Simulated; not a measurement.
# WH6OClF at 2 levels of theory: results, times and hardware

WH6OClF has 10 atoms, and is taken here as neutral and with spin multiplicity 1. A geometry optimisation at the PBE0-D4/def2-SVP level (108 basis functions) took 2.1 min, on 2 threads of an Arm Neoverse V2. Every run below took under five minutes.

Neighbour distances at the start include: W–F 1.87 Å, W–O 1.92 Å, W–H 1.66 to 1.68 Å, Cl–H 1.33 Å. No bond of normal length joins WH5OF and HCl, which come within 2.21 Å. Geometry optimisation, computed with an electronic-structure code. Settings: def2-SVP (108 functions); core potential. PBE0-D4 took 2.1 min on 2 threads of an Arm Neoverse V2. Result: energy −705.36155 hartree, dipole 2.95 D.

Neighbour distances at the start include: W–F 1.89 Å, W–O 1.91 Å, W–H 1.68 to 1.71 Å, Cl–H 1.34 Å. No bond of normal length joins WH5OF and HCl, which come within 1.86 Å. Geometry optimisation, computed with an electronic-structure code. Settings: def2-SVP (108 functions); core potential. PBE-D4 took 23 s on 2 threads of an Intel Xeon 6975P-C (Granite Rapids). Result: energy −705.37476 hartree, dipole 2.11 D.

The PBE0-D4 run was launched with `dft run input.yaml --threads 2 --pin off --max-ram 3072MiB --backend cpu --events-out ev --progress --plain --runs-dir out`.

Times are wall-clock times, each measured once on a host shared with other jobs, which makes it rough. The times of the program are those of a development build of December 2026. Unless noted, its times include a search for a lower state from other starts. Results belong to these settings; their convergence is not shown here.
